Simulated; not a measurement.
# CH3FMg2O: results and run times by method

CH3FMg2O (SMILES C[O+]1[Mg][Mg-]1[F]) has 8 atoms, and is taken here as neutral and with spin multiplicity 3, which need not be its ground state. A run at the PBE0/def2-TZVPD level (214 basis functions) took 24 s, on 1 thread of an Arm Neoverse V1. Every run below took under a minute.

Neighbour distances include: Mg–Mg 2.81 Å, Mg–F 1.78 Å, Mg–O 1.97 to 2.01 Å, C–O 1.43 Å. Single point, computed with an electronic-structure code. Settings: def2-TZVPD (214 functions); unrestricted. PBE0 took 24 s on 1 thread of an Arm Neoverse V1. Result: energy −614.85405 hartree.

Another geometry was used too. Neighbour distances include: Mg–Mg 2.47 Å, Mg–F 1.70 Å, Mg–O 1.80 to 1.93 Å, C–O 1.41 Å. Single point, run with an electronic-structure code. Settings: def2-SVP (93 functions); unrestricted; no search from other starts. r²SCAN-D4 took 7.2 s on 1 thread of an Arm Neoverse V1. Result: energy −614.71578 hartree.

The PBE0/def2-TZVPD run was launched with `dft run input.yaml --threads 1 --pin off --max-ram 2610MiB --events-out events.jsonl --progress --plain --runs-dir runs`.

Times are wall-clock times, each measured once on a host shared with other jobs, which makes it rough. The times of the program are those of a development build of December 2026. Unless noted, its times include a search for a lower state from other starts. Results belong to these settings; their convergence is not shown here.
